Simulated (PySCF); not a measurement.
# What HF and CAM-B3LYP cost for CeN3H9

CeN3H9 has 13 atoms, and is taken here with a charge of +3 and with spin multiplicity 2. A run at the CAM-B3LYP level (165 basis functions) took 16 s in PySCF, on 4 threads of an Arm Neoverse V2, building on an earlier run. Every run below took under a minute.

Neighbour distances: Ce–N 2.49 Å, N–H 1.04 Å. Single points with forces, computed with PySCF 2.14.0. Settings: Ce def2-SVP with ECP28, N def2-SVP, H def2-SVP (165 functions); unrestricted; density fitting; started from an earlier run. Hardware for each run: 4 threads of an Arm Neoverse V2.
- HF: 5.3 s; energy −641.14694 hartree
- CAM-B3LYP: 16 s; energy −643.48411 hartree
- ωB97X: 16 s; energy −643.57668 hartree

No ratio to HF is drawn for CAM-B3LYP or ωB97X, because of a start from an earlier run.

The CAM-B3LYP run was launched with `OMP_NUM_THREADS=4 python run.py`.

Each time is the wall time of a single run on a shared host, where other jobs can slow it. Results belong to these settings; their convergence is not shown here.
